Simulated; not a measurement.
# What PBE and CCSD(T) cost for Be4

Be4 has 4 atoms, and is taken here with a charge of +1 and with spin multiplicity 2. A run at the CCSD(T)/def2-TZVPP level (76 basis functions) finished in 3.7 s, on 4 threads of an Arm Neoverse V1, building on an earlier run. Every run below took under ten seconds.

Neighbour distances: Be–Be 2.05 Å. Single points, computed with an electronic-structure code. Settings: unrestricted. Each one ran with 4 threads of an Arm Neoverse V1.
- PBE (def2-TZVP, 76 functions; no search from other starts; started from an earlier run): 1.1 s; energy −58.41686 hartree
- r²SCAN (def2-TZVP, 76 functions; no search from other starts; started from an earlier run): 2.3 s; energy −58.50209 hartree
- PBE0 (def2-TZVP, 76 functions): 2.0 s; energy −58.43383 hartree
- CCSD(T) (def2-TZVPP, 76 functions; no frozen orbitals; no search from other starts; started from an earlier run): 3.7 s; energy −58.40897 hartree, correlation energy −0.29491 hartree

No ratio to PBE/def2-TZVP is drawn for r²SCAN/def2-TZVP, PBE0/def2-TZVP or CCSD(T)/def2-TZVPP, because of different settings or a start from an earlier run. ⟨S²⟩ of the unrestricted determinant reaches 1.30, against 0.75 for a pure spin state. The T1 diagnostic reaches 0.072, so coupled cluster is less dependable here than usual.

The CCSD(T)/def2-TZVPP run was launched with `dft run in.yaml --threads 4 --pin off --events-out ev --progress --plain --max-ram 3916MiB`.

Each time is the wall time of a single run on a shared host, where other jobs can slow it. The times of the program are those of a development build of December 2026. Unless noted, its times include a search for a lower state from other starts. Results belong to these settings; their convergence is not shown here.
